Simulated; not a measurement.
# How long does r²SCAN take for K8Ta8AlO24?

The system is a supercell of composition K8Ta8AlO24 with a charge of +2 per cell. A run at the r²SCAN level (41 atoms, 1×1×1 shifted k mesh) took 6.5 s, on one NVIDIA GB300 GPU and 8 threads of an Arm Neoverse V2. Every run below took under a minute.

Cell: 41 atoms, edges of 7.971 Å, angles of 90°, 12.35 Å³ per atom. Single point with forces, populations and analysis of states, run with an electronic-structure code. Settings: plane waves to 500 eV with PAW; a 1×1×1 shifted k mesh; spin-polarised; symmetry off. r²SCAN took 6.5 s on one NVIDIA GB300 GPU and 8 threads of an Arm Neoverse V2. Result: gap 0.43 eV, largest force 0.229 eV/Å, net moment 1.00 μB.

Starting cell: 41 atoms, edges of 7.971 Å, angles of 90°, 12.35 Å³ per atom. Its atoms' positions may differ from those above. Relaxation of the atoms, computed with an electronic-structure code. Further output: populations. Settings: plane waves to 420 eV with PAW; a 1×1×1 shifted k mesh; spin-polarised; symmetry off. PBEsol took 19 s on one NVIDIA GB300 GPU and 8 threads of an Arm Neoverse V2. Result: gap 0.15 eV, net moment 1.00 μB.

The r²SCAN run was launched with `dft run in.yaml --threads 8 --pin off --max-ram 118750MiB --runs-dir r --events-out ev --progress --plain --backend cuda --devices 0,`.

Each time is the wall time of a single run on a host shared with other jobs, which makes it rough. Other jobs may have used the GPU too. The program was a development build of December 2026, and later builds may differ in speed. With spin, its times can include a search for a lower state. Gaps lie between the cell's highest filled and lowest empty level on the k mesh. The 1×1×1 mesh is coarse, and a denser one would cost more. Some runs may not have reached the lowest state. The results hold for the settings shown, and need not be converged.
